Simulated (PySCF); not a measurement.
# How long does ωB97X take for La4O4?

La4O4 has 8 atoms, and is taken here with a charge of +4 and with spin multiplicity 1. A run at the ωB97X level (188 basis functions) took 24 s in PySCF, on 4 threads of an AMD EPYC 9R45 (Zen 5), building on an earlier run. Every run below took under a minute.

Neighbour distances: La–La 3.63 Å, La–O 2.31 Å. Single points with forces, run with PySCF 2.14.0. Settings: La lcecp-1-SVP with ECP46, O def2-SVP (188 functions); density fitting; started from an earlier run. Hardware for each run: 4 threads of an AMD EPYC 9R45 (Zen 5).
- revPBE: 20 s; energy −426.14834 hartree, HOMO–LUMO gap 4.55 eV
- r²SCAN: 22 s; energy −426.01892 hartree, HOMO–LUMO gap 5.06 eV
- HF: 15 s; energy −423.02073 hartree, HOMO–LUMO gap 13.67 eV
- ωB97X: 24 s; energy −426.01584 hartree, HOMO–LUMO gap 11.14 eV

No ratio to revPBE is drawn for r²SCAN or ωB97X, because of a start from an earlier run.

The ωB97X run was launched with `OMP_NUM_THREADS=4 python run.py`.

Each time is the wall time of a single run on a shared host, where other jobs can slow it. The results hold for the settings shown, and need not be converged.
